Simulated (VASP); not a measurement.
# Li2SiF6 at 2 levels of theory: results, times and hardware

The system is a periodic cell of composition Li2SiF6. A run at the r²SCAN level (27 atoms, 3×3×5 k mesh) took 6.2 min in VASP, on one NVIDIA H100 GPU and 1 MPI rank on an Intel Xeon Platinum 8481C (Sapphire Rapids).

Cell: 27 atoms, space group P321, edges of 8.129, 8.129 and 4.473 Å, angles of 90°, 90° and 120°, 9.48 Å³ per atom. Single points with forces, stress and field gradients, run with VASP 6.6.1. Settings: a 3×3×5 k mesh; no spin polarisation.

| Method | Basis | Gap (eV) | Pressure (GPa) | Largest force (eV/Å) | Wall time | Hardware |
| --- | --- | --- | --- | --- | --- | --- |
| PBE | PAW (F, Li_sv, Si), 650 eV | 8.64 | 5.8 | 0.361 | 7.9 min | 1 MPI rank, Intel Xeon Platinum 8488C (Sapphire Rapids) |
| r²SCAN | PAW (F, Li_sv, Si), 520 eV | 9.66 | – | 0.022 | 6.2 min | 1 × NVIDIA H100 + 1 MPI rank, Intel Xeon Platinum 8481C (Sapphire Rapids) |

No ratio is drawn from the two times, since the runs differ in hardware and settings. The time of r²SCAN includes a first step with PBE, which took 2.3 min.

Each step of the r²SCAN run was launched with `mpirun -np 1 vasp_std > vasp.out`.

Each time is the wall time of a single run on a host shared with other jobs, which makes it rough. Other jobs may have used the GPU too. Gaps are read on the k mesh, which can miss the band edges. The results hold for the settings shown, and need not be converged.
